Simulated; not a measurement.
# Li3Si at 2 levels of theory: results, times and hardware

Li3Si has 4 atoms, and is taken here as neutral and with spin multiplicity 4, which need not be its ground state. A run at the B2GP-PLYP/def2-mTZVPP level (60 basis functions) took 6.5 s, on 4 threads of an Intel Xeon at 2.5 GHz. Every run below took under a minute.

Neighbour distances: Li–Si 2.39 to 2.49 Å, Li–Li 3.14 Å. Single point, run with an electronic-structure code. Settings: def2-mTZVPP (60 functions); unrestricted; no search from other starts; scalar-relativistic. B2GP-PLYP (5 frozen orbitals) took 6.5 s on 4 threads of an Intel Xeon at 2.5 GHz. Result: energy −312.30257 hartree.

The starting geometry is the same as above. Geometry optimisation, computed with an electronic-structure code. Settings: def2-TZVP (79 functions); unrestricted; no search from other starts. PBE-D4 took 52 s on 4 threads of an Intel Xeon at 2.5 GHz. Result: energy −311.77414 hartree, dipole 2.54 D.

The B2GP-PLYP/def2-mTZVPP run was launched with `dft run in.yaml --threads 4 --pin off --events-out ev --progress --plain --max-ram 3916MiB`.

Times are wall-clock times, each measured once on a shared host, where other jobs can slow it. The times of the program are those of a development build of December 2026. The results hold for the settings shown, and need not be converged.
